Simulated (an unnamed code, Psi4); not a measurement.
The cost of calculations on CrF3

CrF3 has 4 atoms, and is taken here as neutral and with spin multiplicity 2. A run at the CCSD(T)/def2-TZVPP level (157 basis functions) took 3.1 min in the unnamed code, on 4 threads of an Arm Neoverse V1, building on an earlier run.

Neighbour distances: Cr–F 1.72 Å. Single points, run with the unnamed code. Settings: unrestricted; no search from other starts; started from an earlier run. Each one ran with 4 threads of an Arm Neoverse V1.

Method     Basis                       Energy (hartree)  Correlation energy (hartree)  Wall time  Notes
LDA        def2-TZVP (138 functions)   −1340.10882       –                             13 s
PBE-D4     def2-TZVP (138 functions)   −1343.75394       –                             3.8 s
r²SCAN-D4  def2-TZVP (138 functions)   −1344.11591       –                             9.5 s
B3LYP-D4   def2-TZVP (138 functions)   −1344.27174       –                             6.0 s
HSE06-D4   def2-TZVP (138 functions)   −1343.72083       –                             6.0 s
PBE0-D4    def2-TZVP (138 functions)   −1343.74031       –                             6.0 s
B2PLYP     def2-TZVP (138 functions)   −1343.88588       –                             7.0 s      8 frozen orbitals
MP2        def2-TZVP (138 functions)   −1342.96726       −1.13498                      1.9 s      8 frozen orbitals
RPA@PBE    def2-TZVP (138 functions)   −1343.46463       −1.77787                      3.7 s      8 frozen orbitals
CCSD(T)    def2-TZVPP (157 functions)  −1343.11864       −1.27469                      3.1 min    8 frozen orbitals

No ratio to PBE-D4/def2-TZVP is drawn for the higher levels, because of different settings or a start from an earlier run. ⟨S²⟩ of the unrestricted determinant reaches 1.76, against 0.75 for a pure spin state.

Another geometry was used too. Neighbour distances: Cr–F 1.71 Å. Single points, run with Psi4 1.11. Settings: def2-SVP (73 functions); unrestricted. Hardware for each run: 1 thread of an Intel Xeon Platinum 8488C (Sapphire Rapids).

Method  Energy (hartree)  Dipole (D)
PBE     −1343.21602       0.01
M06-L   −1343.61222       0.11
B3LYP   −1343.68415       0.26

⟨S²⟩ of the unrestricted determinant reaches 1.75, against 0.75 for a pure spin state.

The CCSD(T)/def2-TZVPP run was launched with:
    dft run in.yaml --threads 4 --pin off --events-out ev --progress --plain --max-ram 3916MiB

Times are wall-clock times, each measured once on a shared host, where other jobs can slow it. The times of the unnamed code are those of a development build of December 2026. Results belong to these settings; their convergence is not shown here.
